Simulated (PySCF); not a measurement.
# The cost of calculations on C6H13FGe

C6H13FGe (SMILES FC1CCC[CH]([GeH3])C1) has 21 atoms, and is taken here as neutral and with spin multiplicity 1. A run at the PBE0/def2-SVP level (195 basis functions) finished in 19 s in PySCF, on 1 thread of an Arm Neoverse V2. Every run below took under a minute.

Neighbour distances include: Ge–C 1.99 Å, C–F 1.39 Å, C–C 1.52 to 1.53 Å, Ge–H 1.50 Å. Single points, run with PySCF 2.14.0 (with in-house routines). Settings: density fitting. Hardware for each run: 1 thread of an Arm Neoverse V2.
- LC-ωPBE (pcseg-1, 190 functions): 35 s; energy −2412.54695 hartree, HOMO–LUMO gap 14.01 eV, dipole 1.94 D
- PBE0 (def2-SVP, 195 functions): 19 s; energy −2412.15845 hartree, HOMO–LUMO gap 9.30 eV, dipole 1.79 D

No ratio is drawn from the two times, since the runs differ in settings.

Times are wall-clock times, each measured once on a shared host, where other jobs can slow it. The results hold for the settings shown, and need not be converged.
